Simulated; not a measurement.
What LDA and CCSD(T) cost for C4H7N

C4H7N (SMILES C#CC(C)N) has 12 atoms, and is taken here as neutral and with spin multiplicity 1. A run at the CCSD(T)/def2-TZVPP level (253 basis functions) took 2.0 min, on 4 threads of an Arm Neoverse V2.

Neighbour distances: C–N 1.46 Å, C–C 1.20 to 1.52 Å, N–H 1.01 Å, C–H 1.06 to 1.10 Å. Single points, computed with an electronic-structure code. Each run used 4 threads of an Arm Neoverse V2.

Method        Basis                       Energy (hartree)  Correlation energy (hartree)  HOMO–LUMO gap (eV)  Wall time  Notes
LDA           def2-TZVPP (253 functions)  −209.47523        –                             5.52                1.0 s
BLYP-D4       def2-TZVPP (253 functions)  −211.32197        –                             5.54                1.7 s
B97M-V        def2-TZVPP (253 functions)  −211.39203        –                             6.30                7.0 s
r²SCAN        def2-TZVPP (253 functions)  −211.26661        –                             –                   15 s
CAM-B3LYP-D4  def2-TZVPP (253 functions)  −211.28949        –                             10.26               2.4 s
HSE06-D4      def2-TZVPP (253 functions)  −211.13163        –                             7.20                2.3 s
PBE0-D4       def2-TZVPP (253 functions)  −211.14449        –                             7.98                1.9 s
B2PLYP        def2-TZVPP (253 functions)  −211.21177        –                             –                   4.4 s      5 frozen orbitals
MP2           def2-QZVPP (495 functions)  −210.93811        −0.92027                      –                   19 s       5 frozen orbitals
RPA@PBE       def2-TZVPP (253 functions)  −211.36406        −1.40126                      –                   4.3 s      5 frozen orbitals
CCSD(T)       def2-TZVPP (253 functions)  −210.94695        −0.93864                      –                   2.0 min    5 frozen orbitals

With matching settings and hardware, B2PLYP/def2-TZVPP took about 4.4 times as long as LDA/def2-TZVPP, RPA@PBE/def2-TZVPP about 4.3 times and CCSD(T)/def2-TZVPP about 120 times. No ratio to LDA/def2-TZVPP is drawn for r²SCAN/def2-TZVPP or MP2/def2-QZVPP, since the runs differ in settings.

The CCSD(T)/def2-TZVPP run was launched with:
    dft run in.yaml --threads 4 --pin off --events-out ev --progress --plain --max-ram 10444MiB

Each time is the wall time of a single run on a shared host, where other jobs can slow it. The program was a development build of December 2026, and later builds may differ in speed. Unless noted, its times include a search for a lower state from other starts. The results hold for the settings shown, and need not be converged.
